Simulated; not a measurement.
# The cost of calculations on CH2ClFGe

CH2ClFGe (SMILES [CH2]=[Ge]([F])[Cl]) has 6 atoms, and is taken here as neutral and with spin multiplicity 3, which need not be its ground state. A run at the PBE0/def2-TZVPD level (195 basis functions) took 21 s, on 2 threads of an Intel Xeon at 2.5 GHz (Skylake/Cascade Lake). Every run below took under a minute.

Neighbour distances: Ge–Cl 2.15 Å, Ge–F 1.75 Å, Ge–C 1.79 Å, C–H 1.10 Å. Single point, computed with an electronic-structure code. Settings: def2-TZVPD (195 functions); unrestricted. PBE0 took 21 s on 2 threads of an Intel Xeon at 2.5 GHz (Skylake/Cascade Lake). Result: energy −2675.81091 hartree.

Another geometry was used too. Neighbour distances: Ge–Cl 2.10 Å, Ge–F 1.78 Å, Ge–C 1.87 Å, C–H 1.09 Å. Single point, computed with an electronic-structure code. Settings: def2-SVP (88 functions); unrestricted; no search from other starts. r²SCAN-D4 took 3.3 s on 2 threads of an Intel Xeon at 2.5 GHz (Skylake/Cascade Lake). Result: energy −2675.69056 hartree.

The PBE0/def2-TZVPD run was launched with `dft run input.yaml --threads 2 --pin off --max-ram 4350MiB --events-out events.jsonl --progress --plain --runs-dir runs`.

Times are wall-clock times, each measured once on a shared host, where other jobs can slow it. The times of the program are those of a development build of December 2026. Unless noted, its times include a search for a lower state from other starts. The results hold for the settings shown, and need not be converged.
